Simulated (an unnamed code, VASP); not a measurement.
# MgSe2O5 at 2 levels of theory: results, times and hardware

The system is a periodic cell of composition MgSe2O5. A run at the r²SCAN level (32 atoms, 3×2×4 k mesh) took 4.3 min in VASP, on one NVIDIA H100 GPU and 4 MPI ranks on an AMD EPYC 7R13 (Zen 3).

Starting cell: 32 atoms, space group Pbcn, edges of 6.826, 10.395 and 6.018 Å, angles of 90°, 13.34 Å³ per atom. Relaxation of the atoms, run with the unnamed code. Further output: populations, fields on a grid and field gradients. Settings: plane waves to 420 eV with PAW; a 3×2×4 k mesh; no spin polarisation; PBE. Result: gap 3.09 eV.

Cell: 32 atoms, space group Pbcn, edges of 6.826, 10.395 and 6.018 Å, angles of 90°, 13.34 Å³ per atom. Single point with forces, stress and field gradients, run with VASP 6.6.1. Settings: plane waves to 580 eV with PAW (Mg, O, Se); a 3×2×4 k mesh; no spin polarisation. r²SCAN took 4.3 min on one NVIDIA H100 GPU and 4 MPI ranks on an AMD EPYC 7R13 (Zen 3). Result: gap 3.38 eV, pressure −1.9 GPa, largest force 0.472 eV/Å.

The time of r²SCAN includes a first step with PBE, which took 1.9 min. A busy host probably lengthened the run of r²SCAN.

Each step of the r²SCAN run was launched with `mpirun -np 4 vasp_std > vasp.out`.

Each time is the wall time of a single run on a host shared with other jobs, which makes it rough. Other jobs may have used the GPU too. Gaps are read on the k mesh, which can miss the band edges. Results belong to these settings; their convergence is not shown here.
